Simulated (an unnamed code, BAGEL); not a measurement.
# C3H4ClF at 4 levels of theory: results, times and hardware

C3H4ClF (SMILES CC=C(F)Cl) has 9 atoms, and is taken here as neutral and with spin multiplicity 1. A run at the CCSD(T)/def2-SVP level (94 basis functions) finished in 6.0 s in the unnamed code, on 2 threads of an Arm Neoverse V2.

Neighbour distances: C–Cl 1.75 Å, C–F 1.35 Å, C–C 1.34 to 1.51 Å, C–H 1.10 to 1.11 Å. Single points, run with the unnamed code. Each run used 2 threads of an Arm Neoverse V2.

| Method | Basis | Energy (hartree) | Correlation energy (hartree) | Wall time | Notes |
| --- | --- | --- | --- | --- | --- |
| MP2 | def2-TZVPP (222 functions) | −675.86769 | −0.93213 | 4.8 s | 9 frozen orbitals |
| CCSD(T) | def2-SVP (94 functions) | −675.31476 | −0.79309 | 6.0 s | 9 frozen orbitals |

No cost ratio is given, since the runs differ in settings.

Another geometry was used too. Neighbour distances: C–Cl 1.72 Å, C–F 1.34 Å, C–C 1.32 to 1.50 Å, C–H 1.08 to 1.09 Å. Single points, computed with BAGEL 1.2.2. Settings: def2-SVP (94 functions); density fitting with qzvpp-jkfit. Hardware for each run: 1 thread of an Arm Neoverse V2.

| Method | Energy (hartree) | HOMO–LUMO gap (eV) | Dipole (D) | Wall time |
| --- | --- | --- | --- | --- |
| HF | −674.52230 | 14.14 | 1.94 | 1.7 s |
| B3LYP | −676.44472 | 6.94 | 1.48 | 12 s |

No ratio is drawn from the two times, because of a very short run.

The CCSD(T)/def2-SVP run was launched with `dft run input.yaml --threads 2 --pin off --max-ram 4350MiB --events-out events.jsonl --progress --plain --runs-dir runs`.

Each time is the wall time of a single run on a host shared with other jobs, which makes it rough. The times of the unnamed code are those of a development build of December 2026. Unless noted, its times include a search for a lower state from other starts. Results belong to these settings; their convergence is not shown here.
